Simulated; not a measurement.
# Timings for C4H9ClMg: HF and r²SCAN

C4H9ClMg has 15 atoms, and is taken here as neutral and with spin multiplicity 1. A run at the r²SCAN-D4/def2-SVP level (137 basis functions) took 4.2 s, on 2 threads of an Arm Neoverse V1. Every run below took under ten seconds.

Neighbour distances include: Mg–Cl 2.35 Å, C–Cl 1.84 Å, Mg–C 2.11 to 2.67 Å, C–C 1.49 to 1.53 Å. Single points, computed with an electronic-structure code. Each one ran with 2 threads of an Arm Neoverse V1.

| Method | Basis | Energy (hartree) | Wall time | Notes |
| --- | --- | --- | --- | --- |
| r²SCAN-D4 | def2-SVP (137 functions) | −817.60723 | 4.2 s | no search from other starts |
| HF | STO-3G (47 functions) | −806.56709 | 0.28 s |  |

No cost ratio is given, since the runs differ in settings.

The r²SCAN-D4/def2-SVP run was launched with `dft run input.yaml --threads 2 --pin off --max-ram 4350MiB --events-out events.jsonl --progress --plain --runs-dir runs`.

Each time is the wall time of a single run on a shared host, where other jobs can slow it. The times of the program are those of a development build of December 2026. Unless noted, its times include a search for a lower state from other starts. The results hold for the settings shown, and need not be converged.
